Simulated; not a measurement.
Sn3F2: results and run times by method

Sn3F2 has 5 atoms, and is taken here as neutral and with spin multiplicity 1. A run at the CCSD(T)/def2-SVP level (106 basis functions) took 16 s, on 4 threads of an Arm Neoverse V1, building on an earlier run. Every run below took under a minute.

Neighbour distances: Sn–Sn 2.92 to 3.15 Å, Sn–F 2.14 to 2.25 Å. Single points, computed with an electronic-structure code. Settings: no search from other starts; core potential; started from an earlier run. Hardware for each run: 4 threads of an Arm Neoverse V1.

Method     Basis                      Energy (hartree)  Correlation energy (hartree)  HOMO–LUMO gap (eV)  Dipole (D)  Wall time  Notes
PBE-D4     def2-TZVP (212 functions)  −842.65113        –                             1.06                1.85        3.2 s      also forces
revPBE-D4  def2-TZVP (212 functions)  −842.91487        –                             1.10                –           2.6 s
r²SCAN-D4  def2-TZVP (212 functions)  −842.98364        –                             1.35                –           5.5 s
BHLYP-D4   def2-TZVP (212 functions)  −842.54225        –                             3.85                –           5.0 s
PBE0-D4    def2-TZVP (212 functions)  −842.65004        –                             2.50                –           5.5 s
ωB97M-V    def2-TZVP (212 functions)  −842.62739        –                             5.85                –           14 s
MP2        def2-TZVP (212 functions)  −840.56011        −1.43201                      –                   –           6.0 s      14 frozen orbitals
CCSD(T)    def2-SVP (106 functions)   −839.56310        −0.70458                      –                   –           16 s       14 frozen orbitals

No ratio to PBE-D4/def2-TZVP is drawn for the higher levels, since the runs differ in settings.

The CCSD(T)/def2-SVP run was launched with:
    dft run in.yaml --threads 4 --pin off --events-out ev --progress --plain --max-ram 4787MiB

Times are wall-clock times, each measured once on a host shared with other jobs, which makes it rough. The times of the program are those of a development build of December 2026. Results belong to these settings; their convergence is not shown here.
